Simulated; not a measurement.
# What PBE and PBE0 cost for In3Sn3

In3Sn3 has 6 atoms, and is taken here as neutral and with spin multiplicity 2. A run at the PBE0-D4/def2-TZVPD level (336 basis functions) needed 55 s, on 4 threads of an Intel Xeon Platinum 8259CL (Cascade Lake). Every run below took under a minute.

Neighbour distances: Sn–Sn 2.85 Å, In–Sn 2.86 to 2.97 Å, In–In 2.96 Å. Single points, run with an electronic-structure code. Settings: def2-TZVPD (336 functions); unrestricted; no search from other starts; core potential. Hardware for each run: 4 threads of an Intel Xeon Platinum 8259CL (Cascade Lake).
- PBE-D4 (started from an earlier run): 17 s; energy −1213.57129 hartree
- r²SCAN-D4 (started from an earlier run): 33 s; energy −1213.98886 hartree
- PBE0-D4: 55 s; energy −1213.56581 hartree

No ratio to PBE-D4 is drawn for r²SCAN-D4 or PBE0-D4, because of different settings or a start from an earlier run.

The PBE0-D4 run was launched with `dft run in.yaml --threads 4 --pin off --events-out ev --progress --plain --max-ram 6963MiB`.

Each time is the wall time of a single run on a shared host, where other jobs can slow it. The program was a development build of December 2026, and later builds may differ in speed. The results hold for the settings shown, and need not be converged.
